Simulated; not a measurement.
# What r²SCAN and CCSD(T) cost for CH2FOSi

CH2FOSi (SMILES [O-][SiH]=CF) has 6 atoms, and is taken here with a charge of −1 and with spin multiplicity 1. A run at the CCSD(T)/def2-SVPD level (106 basis functions) needed 8.1 s, on 2 threads of an Arm Neoverse V1. Every run below took under ten seconds.

Neighbour distances include: Si–O 1.58 Å, Si–C 1.75 Å, C–F 1.40 Å, Si–H 1.51 Å. Single points, run with an electronic-structure code. Each run used 2 threads of an Arm Neoverse V1.

| Method | Basis | Energy (hartree) | Correlation energy (hartree) | Wall time | Notes |
| --- | --- | --- | --- | --- | --- |
| MP2 | def2-TZVPPD (199 functions) | −503.14255 | −0.79036 | 3.3 s | 8 frozen orbitals |
| CCSD(T) | def2-SVPD (106 functions) | −502.68302 | −0.68898 | 8.1 s | 8 frozen orbitals |

No cost ratio is given, since the runs differ in settings.

Another geometry was used too. Neighbour distances include: Si–O 1.53 Å, Si–C 1.78 Å, C–F 1.44 Å, Si–H 1.49 Å. Single point, computed with an electronic-structure code. Settings: def2-SVPD (106 functions); no search from other starts. r²SCAN-D4 took 1.5 s on 2 threads of an Arm Neoverse V1. Result: energy −503.50603 hartree.

The CCSD(T)/def2-SVPD run was launched with `dft run input.yaml --threads 2 --pin off --max-ram 4350MiB --events-out events.jsonl --progress --plain --runs-dir runs`.

Times are wall-clock times, each measured once on a shared host, where other jobs can slow it. The program was a development build of December 2026, and later builds may differ in speed. Unless noted, its times include a search for a lower state from other starts. Results belong to these settings; their convergence is not shown here.
